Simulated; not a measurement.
How long does CCSD(T) take for CH4NSe?

CH4NSe has 7 atoms, and is taken here with a charge of −1 and with spin multiplicity 1. A run at the CCSD(T)/def2-TZVPPD level (199 basis functions) finished in 1.8 min, on 2 threads of an Arm Neoverse V1.

Neighbour distances: C–N 1.16 Å, Se–H 1.47 Å, N–H 1.08 Å, H–H 0.75 Å. No bond of normal length joins CHN, HSe and H2, which come within 2.13 Å. Single points, run with an electronic-structure code. Settings: def2-TZVPPD (199 functions). Each one ran with 2 threads of an Arm Neoverse V1.

Method     Energy (hartree)  Correlation energy (hartree)  HOMO–LUMO gap (eV)  Wall time  Notes
PBE-D4     −2496.37318       –                             –                   2.1 s
r²SCAN-D4  −2496.78237       –                             –                   4.6 s
B3LYP-D4   −2496.90764       –                             –                   3.7 s
PBE0-D4    −2496.45042       –                             5.19                3.3 s
ωB97M-V    −2496.67486       –                             –                   11 s
CCSD(T)    −2495.23228       −0.72038                      –                   1.8 min    11 frozen orbitals

At the same numerical settings on the same kind of machine, r²SCAN-D4 took about 2.2 times as long as PBE-D4, ωB97M-V about 5.1 times and CCSD(T) about 54 times.

The CCSD(T) run was launched with:
    dft run in.yaml --threads 2 --pin off --events-out ev --progress --plain --max-ram 4352MiB

Each time is the wall time of a single run on a shared host, where other jobs can slow it. The program was a development build of December 2026, and later builds may differ in speed. Unless noted, its times include a search for a lower state from other starts. The results hold for the settings shown, and need not be converged.
